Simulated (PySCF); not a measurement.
# Timings for C10H16: OPBE and PBE0

C10H16 (SMILES C1CC(C2CC2C2CC2)C1) has 26 atoms, and is taken here as neutral and with spin multiplicity 1. An NMR calculation at the PBE0/6-31G* level (172 basis functions) needed 30 s in PySCF, on 1 thread of an Arm Neoverse V1.

Neighbour distances: C–C 1.50 to 1.54 Å, C–H 1.08 to 1.09 Å. NMR calculation, computed with PySCF 2.14.0 (with in-house routines). Settings: 6-31G* (172 functions); density fitting. PBE0 took 30 s on 1 thread of an Arm Neoverse V1. Result: mean C shielding 177.6 ppm, mean H shielding 31.29 ppm, HOMO–LUMO gap 9.40 eV.

Another geometry was used too. Neighbour distances: C–C 1.50 to 1.55 Å, C–H 1.08 to 1.10 Å. NMR calculation, computed with PySCF 2.14.0 (with in-house routines). Settings: 6-31G* (172 functions); density fitting. OPBE took 52 s on 1 thread of an Arm Neoverse V1. Result: mean C shielding 175.8 ppm, mean H shielding 31.10 ppm, HOMO–LUMO gap 7.30 eV.

Each time is the wall time of a single run on a shared host, where other jobs can slow it. The results hold for the settings shown, and need not be converged.
